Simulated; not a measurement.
# The cost of calculations on Cu2Cd

The system is a crystal of composition Cu2Cd. A relaxation of cell and atoms at the r²SCAN level (6 atoms, 12×12×8 k mesh) needed 5.5 min, on 1 thread of an Arm Neoverse V1.

Starting cell: 6 atoms, space group P6_3/mmc, edges of 4.429, 4.429 and 5.304 Å, angles of 90°, 90° and 120°, 15.02 Å³ per atom. Relaxation of cell and atoms, computed with an electronic-structure code. Settings: plane waves to 500 eV with PAW; a 12×12×8 k mesh; no spin polarisation. r²SCAN took 5.5 min on 1 thread of an Arm Neoverse V1. Result: relaxed volume 14.49 Å³/atom, no gap.

Starting cell: 12 atoms, space group P6_3/mmc, edges of 5.010, 5.010 and 7.916 Å, angles of 90°, 90° and 120°, 14.34 Å³ per atom. Relaxation of cell and atoms, run with an electronic-structure code. Settings: plane waves to 420 eV with PAW; a 6×6×2 k mesh; no spin polarisation. PBE took 93 s on 1 thread of an Arm Neoverse V2. Result: relaxed volume 14.93 Å³/atom, no gap.

The r²SCAN run was launched with `dft run input.yaml --threads 1 --pin off --max-ram 2560MiB --backend cpu --events-out ev --progress --plain --runs-dir out`.

Times are wall-clock times, each measured once on a host shared with other jobs, which makes it rough. The times of the program are those of a development build of December 2026. Results belong to these settings; their convergence is not shown here.
